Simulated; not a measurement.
How long does PBE0 take for C2H4BBr?

C2H4BBr (SMILES C=CBBr) has 8 atoms, and is taken here as neutral and with spin multiplicity 3, which need not be its ground state. A run at the PBE0/def2-TZVPD level (204 basis functions) needed 13 s, on 2 threads of an Arm Neoverse V1.

Neighbour distances include: B–Br 1.93 Å, C–C 1.35 Å, B–C 1.53 Å, C–H 1.09 Å. Single point, run with an electronic-structure code. Settings: def2-TZVPD (204 functions); unrestricted. PBE0 took 13 s on 2 threads of an Arm Neoverse V1. Result: energy −2677.10634 hartree.

Another geometry was used too. Neighbour distances include: B–Br 1.87 Å, C–C 1.33 Å, B–C 1.54 Å, C–H 1.08 to 1.09 Å. Single point, computed with an electronic-structure code. Settings: def2-SVP (94 functions); unrestricted; no search from other starts. r²SCAN-D4 took 3.0 s on 2 threads of an Arm Neoverse V1. Result: energy −2677.03859 hartree.

The PBE0/def2-TZVPD run was launched with:
    dft run input.yaml --threads 2 --pin off --max-ram 4350MiB --events-out events.jsonl --progress --plain --runs-dir runs

Each time is the wall time of a single run on a shared host, where other jobs can slow it. The program was a development build of December 2026, and later builds may differ in speed. Unless noted, its times include a search for a lower state from other starts. The results hold for the settings shown, and need not be converged.
